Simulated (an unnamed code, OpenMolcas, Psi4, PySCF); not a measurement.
CHBrClF at 15 levels of theory: results, times and hardware

CHBrClF (SMILES FC(Cl)Br) has 5 atoms, and is taken here as neutral and with spin multiplicity 3, which need not be its ground state. A run at the CCSD(T)/def2-SVPD level (119 basis functions) finished in 9.4 min in the unnamed code, on 1 thread of an Arm Neoverse V1.

Neighbour distances: C–Br 1.93 Å, C–Cl 1.75 Å, C–F 1.34 Å, C–H 1.09 Å. Single points, computed with the unnamed code. Settings: def2-SVPD (119 functions); unrestricted. Each run used 1 thread of an Arm Neoverse V1.

Method   Energy (hartree)  Correlation energy (hartree)  Wall time  Notes
BLYP     −3172.15720       –                             25 s
PBE      −3171.44634       –                             26 s
r²SCAN   −3172.05182       –                             71 s
HF       −3169.03787       –                             32 s
B3LYP    −3172.19124       –                             50 s
PBE0     −3171.56305       –                             55 s
ωB97M-V  −3171.94111       –                             8.1 min
B2PLYP   −3171.49262       –                             77 s       16 frozen orbitals
MP2      −3169.73740       −0.69953                      41 s       16 frozen orbitals
RPA@PBE  −3170.06560       −1.09938                      69 s       16 frozen orbitals
CCSD(T)  −3169.78535       −0.74748                      9.4 min    16 frozen orbitals

No ratio to PBE is drawn for the higher levels, because of different settings or searches for a lower state. MP2 gives 94 % of the correlation energy of CCSD(T).

The geometry is the same as above. Single points, computed with Psi4 1.11. Settings: def2-SVPD (119 functions); unrestricted.

Method      Energy (hartree)  Correlation energy (hartree)  Dipole (D)  Hardware                                               Notes
PBE         −3171.44634       –                             1.09        1 thread, Intel Xeon 6975P-C (Granite Rapids)
TPSS        −3172.10316       –                             1.12        1 thread, Intel Xeon 6975P-C (Granite Rapids)
HF          −3168.96144       –                             3.22        1 thread, Intel Xeon Platinum 8559C (Emerald Rapids)   also forces
M06-2X      −3172.12034       –                             1.60        1 thread, Intel Xeon 6975P-C (Granite Rapids)
DSD-PBEP86  −3170.69454       –                             –           1 thread, Intel Xeon Platinum 8488C (Sapphire Rapids)  16 frozen orbitals; density fitting for correlation
MP2         −3169.69300       −0.73156                      –           1 thread, Intel Xeon Platinum 8559C (Emerald Rapids)   16 frozen orbitals
MP3         −3169.70451       −0.74307                      –           1 thread, Intel Xeon Platinum 8488C (Sapphire Rapids)  16 frozen orbitals

The geometry is the same as above. Single points, run with PySCF 2.14.0. Settings: def2-SVPD (119 functions); unrestricted. Each run used 1 thread of an Arm Neoverse V1.

Method  Energy (hartree)  Dipole (D)  Notes
BLYP    −3172.15720       1.11
r²SCAN  −3172.05182       1.15
B3LYP   −3172.19124       1.16
B2PLYP  −3171.49262       –           16 frozen orbitals

The geometry is the same as above. Single points, computed with OpenMolcas 26.06. Settings: def2-SVPD (119 functions); unrestricted. Each one ran with 1 thread of an Arm Neoverse V2.

Method  Energy (hartree)  Dipole (D)
PBE     −3171.44634       1.09
r²SCAN  −3172.05187       1.15
HF      −3169.03787       1.84
B3LYP   −3172.19124       1.16

The CCSD(T) run was launched with:
    dft run run.yaml --threads 1 --pin off --max-ram 3480MiB --events-out events.jsonl --progress --plain --runs-dir runs

Each time is the wall time of a single run on a shared host, where other jobs can slow it. The unnamed code was a development build of December 2026, and later builds may differ in speed. Unless noted, its times include a search for a lower state from other starts. Results belong to these settings; their convergence is not shown here.
